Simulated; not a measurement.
# What LDA and CCSD(T) cost for BPH6O3

BPH6O3 has 11 atoms, and is taken here as neutral and with spin multiplicity 1. A run at the CCSD(T)/def2-TZVPP level (250 basis functions) needed 2.8 min, on 4 threads of an Arm Neoverse V1.

Neighbour distances: B–O 1.36 to 1.37 Å, P–H 1.42 Å, O–H 0.96 Å. No bond of normal length joins BH3O3 and PH3, which come within 2.66 Å. Single points, run with an electronic-structure code. Each run used 4 threads of an Arm Neoverse V1.

| Method | Basis | Energy (hartree) | Correlation energy (hartree) | HOMO–LUMO gap (eV) | Dipole (D) | Wall time | Notes |
| --- | --- | --- | --- | --- | --- | --- | --- |
| LDA | def2-TZVPP (250 functions) | −592.56993 | – | 6.03 | – | 1.1 s |  |
| revPBE-D4 | def2-TZVPP (250 functions) | −595.62713 | – | 6.03 | – | 1.8 s |  |
| B97M-V | def2-TZVPP (250 functions) | −595.61425 | – | 6.69 | – | 8.5 s |  |
| r²SCAN-D4 | def2-TZVPP (250 functions) | −595.60674 | – | 6.73 | 4.50 | 4.0 s | also forces |
| HSE06-D4 | def2-TZVPP (250 functions) | −595.33738 | – | 7.74 | – | 2.8 s |  |
| LC-ωPBE | def2-TZVPP (250 functions) | −595.50912 | – | 13.50 | – | 2.2 s |  |
| PBE0-D4 | def2-TZVPP (250 functions) | −595.35673 | – | 8.53 | – | 2.5 s |  |
| PBE-QIDH | def2-TZVPP (250 functions) | −595.23551 | – | – | – | 4.6 s | 9 frozen orbitals |
| MP2 | def2-QZVPP (478 functions) | −594.88241 | −1.06725 | – | – | 19 s | 9 frozen orbitals |
| RPA@PBE | def2-TZVPP (250 functions) | −595.31293 | −1.58009 | – | – | 7.0 s | 9 frozen orbitals |
| CCSD(T) | def2-TZVPP (250 functions) | −594.85450 | −1.06176 | – | – | 2.8 min | 9 frozen orbitals |

With matching settings and hardware, PBE-QIDH/def2-TZVPP took about 4.0 times as long as LDA/def2-TZVPP, RPA@PBE/def2-TZVPP about 6.1 times and CCSD(T)/def2-TZVPP about 150 times. No ratio to LDA/def2-TZVPP is drawn for r²SCAN-D4/def2-TZVPP or MP2/def2-QZVPP, since the runs differ in settings.

The CCSD(T)/def2-TZVPP run was launched with `dft run in.yaml --threads 4 --pin off --events-out ev --progress --plain --max-ram 10444MiB`.

Each time is the wall time of a single run on a host shared with other jobs, which makes it rough. The times of the program are those of a development build of December 2026. Unless noted, its times include a search for a lower state from other starts. Results belong to these settings; their convergence is not shown here.
